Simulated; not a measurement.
# The cost of calculations on C3H5ClN2Si

C3H5ClN2Si (SMILES [SiH3]c1nc(Cl)c[nH]1) has 12 atoms, and is taken here as neutral and with spin multiplicity 1. A run at the CCSD(T)/def2-SVP level (131 basis functions) needed 67 s, on 2 threads of an AMD EPYC (Zen 3). Every run below took under five minutes.

Neighbour distances include: C–Cl 1.72 Å, Si–C 1.87 Å, C–N 1.33 to 1.37 Å, C–C 1.39 Å. Single points, computed with an electronic-structure code. Hardware for each run: 2 threads of an AMD EPYC (Zen 3).
- MP2 (def2-TZVPP, 309 functions; 15 frozen orbitals): 39 s; energy −975.12353 hartree, correlation energy −1.18881 hartree
- CCSD(T) (def2-SVP, 131 functions; 15 frozen orbitals): 67 s; energy −974.45523 hartree, correlation energy −1.03587 hartree

No cost ratio is given, since the runs differ in settings.

Another geometry was used too. Neighbour distances include: C–Cl 1.70 Å, Si–C 1.87 Å, C–N 1.32 to 1.36 Å, C–C 1.37 Å. Single point, run with an electronic-structure code. Settings: def2-SVP (131 functions); no search from other starts. r²SCAN-D4 took 8.1 s on 2 threads of an AMD EPYC (Zen 3). Result: energy −975.93111 hartree, HOMO–LUMO gap 4.90 eV.

The CCSD(T)/def2-SVP run was launched with `dft run input.yaml --threads 2 --pin off --max-ram 5220MiB --events-out events.jsonl --progress --plain --runs-dir runs`.

Each time is the wall time of a single run on a shared host, where other jobs can slow it. The program was a development build of December 2026, and later builds may differ in speed. Unless noted, its times include a search for a lower state from other starts. Results belong to these settings; their convergence is not shown here.
